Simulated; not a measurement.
# How long does CCSD(T) take for C3H5BF2?

C3H5BF2 (SMILES C=CCB(F)F) has 11 atoms, and is taken here as neutral and with spin multiplicity 1. A run at the CCSD(T)/def2-TZVPP level (256 basis functions) needed 83 s, on 4 threads of an AMD EPYC 9R45 (Zen 5). Every run below took under five minutes.

Neighbour distances: B–F 1.32 Å, C–C 1.33 to 1.49 Å, B–C 1.56 Å, C–H 1.08 to 1.10 Å. Single points, computed with an electronic-structure code. Hardware for each run: 4 threads of an AMD EPYC 9R45 (Zen 5).

| Method | Basis | Energy (hartree) | Correlation energy (hartree) | HOMO–LUMO gap (eV) | Dipole (D) | Wall time | Notes |
| --- | --- | --- | --- | --- | --- | --- | --- |
| BLYP-D4 | def2-TZVPP (256 functions) | −342.04643 | – | 5.53 | – | 1.0 s |  |
| revPBE-D4 | def2-TZVPP (256 functions) | −342.02290 | – | 5.60 | – | 1.1 s |  |
| B97M-V | def2-TZVPP (256 functions) | −342.06136 | – | 6.09 | – | 3.6 s |  |
| r²SCAN-D4 | def2-TZVPP (256 functions) | −341.94615 | – | 6.03 | 1.33 | 2.1 s | also forces |
| BHLYP-D4 | def2-TZVPP (256 functions) | −341.97096 | – | 9.78 | – | 1.4 s |  |
| HSE06-D4 | def2-TZVPP (256 functions) | −341.73261 | – | 6.97 | – | 1.4 s |  |
| PBE0-D4 | def2-TZVPP (256 functions) | −341.74980 | – | 7.76 | – | 1.4 s |  |
| B2PLYP | def2-TZVPP (256 functions) | −341.87994 | – | – | – | 2.6 s | 6 frozen orbitals |
| MP2 | x2c-TZVPPall (256 functions) | −341.75589 | −1.19282 | – | – | 1.9 s | no frozen orbitals |
| RPA@PBE | def2-TZVPP (256 functions) | −341.98229 | −1.70539 | – | – | 2.5 s | 6 frozen orbitals |
| CCSD(T) | def2-TZVPP (256 functions) | −341.49192 | −1.15278 | – | – | 83 s | 6 frozen orbitals |

At the same numerical settings on the same kind of machine, B2PLYP/def2-TZVPP took about 2.5 times as long as BLYP-D4/def2-TZVPP, RPA@PBE/def2-TZVPP about 2.5 times and CCSD(T)/def2-TZVPP about 82 times. No ratio to BLYP-D4/def2-TZVPP is drawn for r²SCAN-D4/def2-TZVPP or MP2/x2c-TZVPPall, since the runs differ in settings.

The CCSD(T)/def2-TZVPP run was launched with `dft run in.yaml --threads 4 --pin off --events-out ev --progress --plain --max-ram 10444MiB`.

Times are wall-clock times, each measured once on a shared host, where other jobs can slow it. The times of the program are those of a development build of December 2026. Unless noted, its times include a search for a lower state from other starts. The results hold for the settings shown, and need not be converged.
